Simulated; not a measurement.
# Timings for GaH3OF: PBE and B3LYP

GaH3OF has 6 atoms, and is taken here as neutral and with spin multiplicity 2. A geometry optimisation at the B3LYP/def2-SVP level (75 basis functions) finished in 52 s, on 2 threads of an Arm Neoverse V1. Every run below took under a minute.

Neighbour distances at the start: Ga–O 1.80 Å, Ga–H 1.61 Å, F–H 0.93 Å, O–H 0.97 Å. No bond of normal length joins GaH2O and HF, which come within 2.77 Å. Geometry optimisation, computed with an electronic-structure code. Settings: def2-SVP (75 functions); unrestricted. B3LYP took 52 s on 2 threads of an Arm Neoverse V1. Result: energy −2101.36805 hartree, dipole 3.64 D.

Neighbour distances at the start: Ga–O 1.82 Å, Ga–H 1.61 Å, F–H 0.93 Å, O–H 0.98 Å. No bond of normal length joins GaH2O and HF, which come within 2.77 Å. Geometry optimisation, run with an electronic-structure code. Settings: def2-SVP (75 functions); unrestricted. PBE took 14 s on 2 threads of an Intel Xeon Platinum 8259CL (Cascade Lake). Result: energy −2100.84762 hartree, dipole 3.19 D.

The B3LYP run was launched with `dft run input.yaml --threads 2 --pin off --max-ram 3072MiB --backend cpu --events-out ev --progress --plain --runs-dir out`.

Each time is the wall time of a single run on a host shared with other jobs, which makes it rough. The times of the program are those of a development build of December 2026. Unless noted, its times include a search for a lower state from other starts. Results belong to these settings; their convergence is not shown here.
